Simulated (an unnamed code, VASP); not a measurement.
# Sr8O8: results and run times by method

The system is a slab of composition Sr8O8. A run at the HSE06 level (16 atoms, 4×4×1 k mesh) needed 2.8 min in the unnamed code, on 7 threads of an Arm Neoverse V2.

Cell: 16 atoms, edges of 3.622, 3.622 and 30.930 Å, angles of 90°. Single point with forces, populations and analysis of states, computed with the unnamed code. Settings: plane waves to 420 eV with PAW; a 4×4×1 k mesh; no spin polarisation. HSE06 took 2.8 min on 7 threads of an Arm Neoverse V2. Result: gap 3.52 eV, largest force 0.106 eV/Å.

The cell is the same as above. Single point with forces, stress and fields on a grid, computed with VASP 6.6.1. Settings: plane waves to 520 eV with PAW (O, Sr_sv); a 6×6×1 k mesh; no spin polarisation. PBEsol result: gap 2.59 eV, largest force 0.051 eV/Å.

Each time is the wall time of a single run on a shared host, where other jobs can slow it. The times of the unnamed code are those of a development build of December 2026. Gaps lie between the cell's highest filled and lowest empty level on the k mesh. Results belong to these settings; their convergence is not shown here.
